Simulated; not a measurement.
C3H7: results and run times by method

C3H7 has 10 atoms, and is taken here with a charge of +2 and with spin multiplicity 2. A run at the CCSD(T)/cc-pVDZ level (77 basis functions) finished in 65 s, on 1 thread of an Arm Neoverse V1. Every run below took under five minutes.

Neighbour distances: C–C 1.43 Å, C–H 1.09 to 1.12 Å. Single points, run with an electronic-structure code. Settings: cc-pVDZ (77 functions); unrestricted. Hardware for each run: 1 thread of an Arm Neoverse V1.

Method   Energy (hartree)  Correlation energy (hartree)  Wall time  Notes
PBE      −117.34754        –                             15 s
revPBE   −117.48930        –                             15 s
r²SCAN   −117.43650        –                             27 s
HF       −116.68080        –                             14 s
HSE06    −117.34822        –                             29 s
PBE0     −117.35499        –                             15 s
ωB97M-V  −117.41374        –                             2.6 min
B2PLYP   −117.35016        –                             24 s       3 frozen orbitals
MP2      −117.05809        −0.37728                      13 s       3 frozen orbitals
RPA@PBE  −117.35768        −0.71897                      21 s       3 frozen orbitals
CCSD(T)  −117.12897        −0.44817                      65 s       3 frozen orbitals

No ratio to PBE is drawn for the higher levels, because of different settings or searches for a lower state. MP2 gives 84 % of the correlation energy of CCSD(T). The T1 diagnostic reaches 0.079, so coupled cluster is less dependable here than usual.

The CCSD(T) run was launched with:
    dft run input.yaml --threads 1 --pin off --max-ram 2610MiB --events-out events.jsonl --progress --plain --runs-dir runs

Each time is the wall time of a single run on a host shared with other jobs, which makes it rough. The program was a development build of December 2026, and later builds may differ in speed. Unless noted, its times include a search for a lower state from other starts. The results hold for the settings shown, and need not be converged.
